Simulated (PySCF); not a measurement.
# CH5B2FOS at 5 levels of theory: results, times and hardware

CH5B2FOS (SMILES BOBSCF) has 11 atoms, and is taken here as neutral and with spin multiplicity 1. An NMR calculation at the B3LYP/pcSseg-2 level (293 basis functions) took 40 s in PySCF, on 1 thread of an Arm Neoverse V1. Every run below took under five minutes.

Neighbour distances include: C–S 1.81 Å, B–S 1.81 Å, C–F 1.36 Å, B–O 1.34 Å. NMR calculations, computed with PySCF 2.14.0 (with in-house routines). Settings: pcSseg-2 (293 functions); density fitting. Hardware for each run: 1 thread of an Arm Neoverse V1.
- BLYP: 58 s; mean C shielding 80.4 ppm, mean H shielding 25.61 ppm, HOMO–LUMO gap 4.67 eV
- PBE: 55 s; mean C shielding 85.9 ppm, mean H shielding 25.33 ppm, HOMO–LUMO gap 4.69 eV
- B3LYP: 40 s; mean C shielding 88.2 ppm, mean H shielding 25.76 ppm, HOMO–LUMO gap 6.42 eV
- B97-2: 58 s; mean C shielding 94.7 ppm, mean H shielding 25.77 ppm, HOMO–LUMO gap 6.67 eV
- PBE0: 75 s; mean C shielding 95.1 ppm, mean H shielding 25.58 ppm, HOMO–LUMO gap 6.90 eV

At the same numerical settings on the same kind of machine, PBE0 took about 1.4 times as long as PBE.

Each time is the wall time of a single run on a host shared with other jobs, which makes it rough. Results belong to these settings; their convergence is not shown here.
